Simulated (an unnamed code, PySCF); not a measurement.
# How long does CCSD(T) take for C5H9B?

C5H9B (SMILES BC(C)=CC=C) has 15 atoms, and is taken here as neutral and with spin multiplicity 1. A run at the CCSD(T)/def2-SVP level (129 basis functions) took 11 s in the unnamed code, on 2 threads of an Intel Xeon 6975P-C (Granite Rapids).

Neighbour distances: C–C 1.34 to 1.51 Å, B–C 1.54 Å, C–H 1.09 to 1.10 Å, B–H 1.21 Å. Single points, computed with the unnamed code. Each one ran with 2 threads of an Intel Xeon 6975P-C (Granite Rapids).

| Method | Basis | Energy (hartree) | Correlation energy (hartree) | Wall time | Notes |
| --- | --- | --- | --- | --- | --- |
| MP2 | def2-TZVPP (312 functions) | −220.21048 | −0.91991 | 8.4 s | 6 frozen orbitals |
| CCSD(T) | def2-SVP (129 functions) | −219.90814 | −0.85650 | 11 s | 6 frozen orbitals |

No cost ratio is given, since the runs differ in settings.

Another geometry was used too. Neighbour distances: C–C 1.33 to 1.51 Å, B–C 1.54 Å, C–H 1.08 to 1.09 Å, B–H 1.17 Å. NMR calculation with field gradients, a triplet excitation and fields on a grid, run with PySCF 2.14.0 (with in-house routines). Settings: pcSseg-1 (147 functions); density fitting; PBE0. Result: mean C shielding 61.4 ppm, mean H shielding 26.40 ppm, HOMO–LUMO gap 4.68 eV.

Neighbour distances: C–C 1.33 to 1.51 Å, B–C 1.54 Å, C–H 1.08 to 1.09 Å, B–H 1.17 Å. Single point, computed with the unnamed code. Settings: def2-SVP (129 functions); no search from other starts. r²SCAN-D4 took 1.4 s on 2 threads of an Intel Xeon 6975P-C (Granite Rapids). Result: energy −220.42947 hartree, HOMO–LUMO gap 3.23 eV.

The CCSD(T)/def2-SVP run was launched with `dft run input.yaml --threads 2 --pin off --max-ram 5220MiB --events-out events.jsonl --progress --plain --runs-dir runs`.

Each time is the wall time of a single run on a shared host, where other jobs can slow it. The times of the unnamed code are those of a development build of December 2026. Unless noted, its times include a search for a lower state from other starts. The results hold for the settings shown, and need not be converged.
